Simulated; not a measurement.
# What PBE and CCSD(T) cost for C4H11AlO

C4H11AlO has 17 atoms, and is taken here as neutral and with spin multiplicity 1. A run at the CCSD(T)/def2-SVP level (143 basis functions) finished in 24 s, on 4 threads of an Arm Neoverse V2, building on an earlier run. Every run below took under a minute.

Neighbour distances include: Al–O 1.69 Å, Al–C 1.95 Å, C–O 1.39 Å, C–C 1.52 Å. Single points, computed with an electronic-structure code. Settings: no search from other starts; started from an earlier run. Each one ran with 4 threads of an Arm Neoverse V2.

| Method | Basis | Energy (hartree) | Correlation energy (hartree) | HOMO–LUMO gap (eV) | Dipole (D) | Wall time | Notes |
| --- | --- | --- | --- | --- | --- | --- | --- |
| PBE-D4 | def2-TZVP (258 functions) | −476.41882 | – | 5.03 | – | 2.5 s |  |
| revPBE-D4 | def2-TZVP (258 functions) | −476.76106 | – | 5.09 | – | 2.5 s |  |
| r²SCAN-D4 | def2-TZVP (258 functions) | −476.69610 | – | 5.68 | – | 5.5 s |  |
| HF | def2-TZVP (258 functions) | −474.81650 | – | 12.99 | – | 2.3 s |  |
| PBE0-D4 | def2-TZVP (258 functions) | −476.47201 | – | 7.19 | 0.26 | 6.0 s | also forces |
| PBE-QIDH | def2-TZVP (258 functions) | −476.33406 | – | – | – | 7.0 s | 10 frozen orbitals |
| MP2 | def2-TZVP (258 functions) | −475.80963 | −0.99312 | – | – | 3.7 s | 10 frozen orbitals |
| RPA@PBE | def2-TZVP (258 functions) | −476.41106 | −1.65659 | – | – | 7.5 s | 10 frozen orbitals |
| CCSD(T) | def2-SVP (143 functions) | −475.39136 | −0.92033 | – | – | 24 s | 10 frozen orbitals |

No ratio to PBE-D4/def2-TZVP is drawn for the higher levels, because of different settings or a start from an earlier run.

The CCSD(T)/def2-SVP run was launched with `dft run in.yaml --threads 4 --pin off --events-out ev --progress --plain --max-ram 4787MiB`.

Times are wall-clock times, each measured once on a shared host, where other jobs can slow it. The program was a development build of December 2026, and later builds may differ in speed. Results belong to these settings; their convergence is not shown here.
